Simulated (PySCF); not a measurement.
# The cost of calculations on AlGe2SiPH11O4Cl

AlGe2SiPH11O4Cl has 21 atoms, and is taken here as neutral and with spin multiplicity 1. An NMR calculation at the PBE0/pcSseg-1 level (301 basis functions) took 4.1 min in PySCF, on 1 thread of an Arm Neoverse V1.

Neighbour distances include: Ge–Cl 2.11 Å, Ge–Si 2.37 Å, Al–Ge 2.99 Å, Ge–O 1.71 to 1.83 Å. No bond of normal length joins AlGe2SiH8O4Cl and PH3, which come within 2.00 Å. NMR calculation with field gradients, computed with PySCF 2.14.0 (with in-house routines). Settings: pcSseg-1 (301 functions); density fitting. PBE0 took 4.1 min on 1 thread of an Arm Neoverse V1. Result: mean H shielding 28.27 ppm, HOMO–LUMO gap 7.22 eV.

The geometry is the same as above. TDDFT calculation with polarisability, run with PySCF 2.14.0 (with in-house routines). Settings: STO-3G (103 functions); density fitting; continuum solvent, benzene. BLYP (1 singlet and 2 triplets) took 34 s on 1 thread of an Arm Neoverse V1. Result: lowest singlet excitation 3.72 eV, HOMO–LUMO gap 3.65 eV.

Times are wall-clock times, each measured once on a host shared with other jobs, which makes it rough. The results hold for the settings shown, and need not be converged.
